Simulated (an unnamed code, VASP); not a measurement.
# What r²SCAN cost for Na2PdH4

The system is a crystal of composition Na2PdH4. A relaxation of cell and atoms at the r²SCAN+rVV10 level (7 atoms, 8×8×8 k mesh) finished in 33 s in the unnamed code, on 4 threads of an Arm Neoverse V2.

Starting cell: 7 atoms, space group R-3m, edges of 8.929 Å, angles of 21.8°, 12.31 Å³ per atom. Relaxation of cell and atoms, computed with the unnamed code. Settings: plane waves to 500 eV with PAW; an 8×8×8 k mesh; no spin polarisation. r²SCAN+rVV10 took 33 s on 4 threads of an Arm Neoverse V2. Result: relaxed volume 12.34 Å³/atom, gap 0.01 eV.

The cell is the same as at the start above. Single point with forces and stress, computed with VASP 6.6.1. Settings: plane waves to 500 eV with PAW (H, Na_pv, Pd); an 8×8×8 k mesh; no spin polarisation; PBEsol. Result: no gap, pressure −0.1 GPa, largest force 0.006 eV/Å.

The r²SCAN+rVV10 run was launched with `dft run input.yaml --threads 4 --pin off --max-ram 4608MiB --backend cpu --events-out ev --progress --plain --runs-dir out`.

Times are wall-clock times, each measured once on a host shared with other jobs, which makes it rough. The times of the unnamed code are those of a development build of December 2026. Gaps are read on the k mesh, which can miss the band edges. Results belong to these settings; their convergence is not shown here.
